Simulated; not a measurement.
# How long does CCSDTQ take for GeAsH2?

GeAsH2 has 4 atoms, and is taken here as neutral and with spin multiplicity 4, which need not be its ground state. A run at the CCSDTQ/cc-pVDZ level (64 basis functions) took 51 s, on one NVIDIA H100 GPU and 2 threads of an AMD EPYC 7R13 (Zen 3). Every run below took under a minute.

Neighbour distances: Ge–As 2.51 Å, As–H 1.53 Å, Ge–H 1.56 Å. Single points, run with an electronic-structure code.

| Method | Basis | Energy (hartree) | Correlation energy (hartree) | Wall time | Hardware | Notes |
| --- | --- | --- | --- | --- | --- | --- |
| LDA | cc-pVTZ (114 functions) | −4307.58515 | – | 7.5 s | 1 × NVIDIA H100 + 2 threads, AMD EPYC 7R13 (Zen 3) | unrestricted |
| PBE | cc-pVTZ (114 functions) | −4313.40757 | – | 7.0 s | 1 × NVIDIA H100 + 2 threads, AMD EPYC 7R13 (Zen 3) | unrestricted |
| r²SCAN | cc-pVTZ (114 functions) | −4314.04502 | – | 11 s | 1 × NVIDIA H100 + 2 threads, AMD EPYC 7R13 (Zen 3) | unrestricted |
| HF | cc-pVTZ (114 functions) | −4310.75609 | – | 3.9 s | 1 thread, AMD EPYC 7R13 (Zen 3) | unrestricted |
| B3LYP | cc-pVTZ (114 functions) | −4314.15241 | – | 8.0 s | 1 × NVIDIA H100 + 2 threads, AMD EPYC 7R13 (Zen 3) | unrestricted |
| PBE0 | cc-pVTZ (114 functions) | −4313.52849 | – | 9.5 s | 1 × NVIDIA H100 + 2 threads, AMD EPYC 7R13 (Zen 3) | unrestricted |
| ωB97M-V | cc-pVTZ (114 functions) | −4313.81266 | – | 13 s | 1 × NVIDIA H100 + 2 threads, AMD EPYC 7R13 (Zen 3) | unrestricted |
| B2PLYP | cc-pVTZ (114 functions) | −4313.23206 | – | 12 s | 1 × NVIDIA H100 + 2 threads, AMD EPYC 7R13 (Zen 3) | 28 frozen orbitals; unrestricted |
| RPA@PBE | cc-pVTZ (114 functions) | −4311.10944 | −0.39834 | 8.5 s | 1 × NVIDIA H100 + 2 threads, AMD EPYC 7R13 (Zen 3) | 28 frozen orbitals; unrestricted |
| CCSD(T) | cc-pVTZ (114 functions) | −4310.98973 | −0.23364 | 15 s | 1 × NVIDIA H100 + 2 threads, AMD EPYC 7R13 (Zen 3) | 28 frozen orbitals; unrestricted |
| CCSDT(Q) | cc-pVTZ (114 functions) | −4310.99169 | −0.23560 | 23 s | 1 × NVIDIA H100 + 2 threads, AMD EPYC 7R13 (Zen 3) | 28 frozen orbitals; unrestricted |
| CCSDTQ | cc-pVDZ (64 functions) | −4310.80129 | −0.19788 | 51 s | 1 × NVIDIA H100 + 2 threads, AMD EPYC 7R13 (Zen 3) | 28 frozen orbitals; restricted open-shell |

No ratio to PBE/cc-pVTZ is drawn for the higher levels, because of different settings or searches for a lower state. CCSDT(Q)/cc-pVTZ lies 1.96 millihartree below CCSD(T)/cc-pVTZ.

The CCSDTQ/cc-pVDZ run was launched with `dft run in.yaml --threads 2 --pin off --events-out ev --progress --plain --max-ram 24576MiB --backend cuda --devices 0, --max-vram 18GiB`.

Times are wall-clock times, each measured once on a host shared with other jobs, which makes it rough. Other jobs may have used the GPU too. The times of the program are those of a development build of December 2026. Unless noted, its times include a search for a lower state from other starts. The results hold for the settings shown, and need not be converged.
